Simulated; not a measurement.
# Zr2Si2 at 6 levels of theory: results, times and hardware

Zr2Si2 has 4 atoms, and is taken here as neutral and with spin multiplicity 1. A run at the CCSD(T)/def2-TZVPP level (196 basis functions) needed 3.9 min, on 2 threads of an Arm Neoverse V1, building on an earlier run. Every run below took under five minutes.

Neighbour distances: Zr–Zr 2.55 Å, Zr–Si 2.51 to 2.67 Å, Si–Si 2.20 Å. Single points, run with an electronic-structure code. Settings: no search from other starts; core potential; started from an earlier run. Hardware for each run: 2 threads of an Arm Neoverse V1.
- LDA (def2-TZVP, 154 functions): 1.9 s; energy −670.46300 hartree, HOMO–LUMO gap 0.25 eV
- PBE-D4 (def2-TZVP, 154 functions; also forces): 4.4 s; energy −672.71305 hartree, HOMO–LUMO gap 0.38 eV, dipole 6.07 D
- r²SCAN-D4 (def2-TZVP, 154 functions): 8.5 s; energy −672.93672 hartree, HOMO–LUMO gap 0.69 eV
- PBE0-D4 (def2-TZVP, 154 functions): 7.0 s; energy −672.68253 hartree, HOMO–LUMO gap 2.01 eV
- PBE-QIDH (def2-TZVP, 154 functions; 10 frozen orbitals): 12 s; energy −672.35888 hartree
- CCSD(T) (def2-TZVPP, 196 functions; 10 frozen orbitals): 3.9 min; energy −671.72404 hartree, correlation energy −1.02809 hartree

No ratio to PBE-D4/def2-TZVP is drawn for the higher levels, since the runs differ in settings. The T1 diagnostic reaches 0.055, so coupled cluster is less dependable here than usual.

The CCSD(T)/def2-TZVPP run was launched with `dft run in.yaml --threads 2 --pin off --events-out ev --progress --plain --max-ram 4352MiB`.

Each time is the wall time of a single run on a shared host, where other jobs can slow it. The program was a development build of December 2026, and later builds may differ in speed. The results hold for the settings shown, and need not be converged.
